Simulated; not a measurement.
# Timings for C2H9PSi2: r²SCAN, MP2 and more

C2H9PSi2 (SMILES C=C[SiH2][SiH2]P) has 14 atoms, and is taken here as neutral and with spin multiplicity 1. A run at the MP2/def2-TZVPP level (314 basis functions) took 22 s, on 2 threads of an Arm Neoverse N1. Every run below took under a minute.

Neighbour distances include: Si–P 2.29 Å, Si–Si 2.35 Å, Si–C 1.88 Å, C–C 1.34 Å. Single points, run with an electronic-structure code. Each run used 2 threads of an Arm Neoverse N1.
- MP2 (def2-TZVPP, 314 functions; 17 frozen orbitals): 22 s; energy −1000.35244 hartree, correlation energy −0.73257 hartree
- CCSD(T) (def2-SVP, 127 functions; 17 frozen orbitals): 27 s; energy −999.90352 hartree, correlation energy −0.69458 hartree

No cost ratio is given, since the runs differ in settings.

Another geometry was used too. Neighbour distances include: Si–P 2.25 Å, Si–Si 2.32 Å, Si–C 1.89 Å, C–C 1.32 Å. Single point with forces, computed with an electronic-structure code. Settings: pcseg-3 (609 functions). PBE0 took 23 s on 4 threads of an Arm Neoverse V2. Result: energy −1001.54955 hartree, HOMO–LUMO gap 6.65 eV, dipole 0.87 D.

Another geometry was used too. Neighbour distances include: Si–P 2.24 Å, Si–Si 2.33 Å, Si–C 1.89 Å, C–C 1.32 Å. Single point, run with an electronic-structure code. Settings: def2-SVP (127 functions); no search from other starts. r²SCAN-D4 took 4.2 s on 2 threads of an Arm Neoverse N1. Result: energy −1001.45607 hartree.

The MP2/def2-TZVPP run was launched with `dft run input.yaml --threads 2 --pin off --max-ram 4350MiB --events-out events.jsonl --progress --plain --runs-dir runs`.

Each time is the wall time of a single run on a shared host, where other jobs can slow it. The times of the program are those of a development build of December 2026. Unless noted, its times include a search for a lower state from other starts. Results belong to these settings; their convergence is not shown here.
